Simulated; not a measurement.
# LiMgN2H2Br at 2 levels of theory: results, times and hardware

LiMgN2H2Br has 7 atoms, and is taken here as neutral and with spin multiplicity 1. A run at the r²SCAN-D4/def2-SVP level (97 basis functions) finished in 5.7 s, on 1 thread of an Arm Neoverse V1. Every run below took under ten seconds.

Neighbour distances include: Mg–Br 2.39 Å, Mg–N 1.98 Å, N–N 1.20 Å, Li–N 1.93 to 2.05 Å. Single points, run with an electronic-structure code. Hardware for each run: 1 thread of an Arm Neoverse V1.

| Method | Basis | Energy (hartree) | Wall time | Notes |
| --- | --- | --- | --- | --- |
| r²SCAN-D4 | def2-SVP (97 functions) | −2891.85855 | 5.7 s | no search from other starts |
| HF | STO-3G (44 functions) | −2857.81036 | 0.32 s |  |

No ratio is drawn from the two times, since the runs differ in settings.

The r²SCAN-D4/def2-SVP run was launched with `dft run input.yaml --threads 1 --pin off --max-ram 2610MiB --events-out events.jsonl --progress --plain --runs-dir runs`.

Times are wall-clock times, each measured once on a host shared with other jobs, which makes it rough. The times of the program are those of a development build of December 2026. Unless noted, its times include a search for a lower state from other starts. Results belong to these settings; their convergence is not shown here.
